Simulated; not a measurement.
# Cd4SeS3 at 3 levels of theory: results, times and hardware

The system is a crystal of composition Cd4SeS3. A run at the r²SCAN level (8 atoms, 6×6×6 k mesh) took 34 s, on 4 threads of an Arm Neoverse V2, building on an earlier run. Every run below took under five minutes.

Cell: 8 atoms, space group I-42m, edges of 7.337 Å, angles of 131.8°, 131.8° and 70.6°, 26.89 Å³ per atom. Single points, computed with an electronic-structure code. Settings: no spin polarisation. Each one ran with 4 threads of an Arm Neoverse V2.
- LDA (plane waves to 420 eV with PAW; 6×6×6 mesh; also forces, stress, bands on a path, DOS, Bader charges, populations and fields on a grid): 81 s; gap 0.61 eV, pressure −4.7 GPa, largest force 0.004 eV/Å
- PBE (plane waves to 420 eV with PAW; 4×4×4 mesh; also forces and stress): 3.7 s; gap 0.89 eV, pressure 0.0 GPa, largest force 0.009 eV/Å
- r²SCAN (plane waves to 500 eV with PAW; 6×6×6 mesh; started from an earlier run; also bands on a path): 34 s; gap 1.34 eV

No ratio to PBE is drawn for r²SCAN, since the runs differ in settings.

The r²SCAN run was launched with `dft run input.yaml --threads 4 --pin off --max-ram 8192MiB --backend cpu --events-out ev --progress --plain --runs-dir out`.

Each time is the wall time of a single run on a host shared with other jobs, which makes it rough. The program was a development build of December 2026, and later builds may differ in speed. Gaps are read on the k mesh, which can miss the band edges. The results hold for the settings shown, and need not be converged.
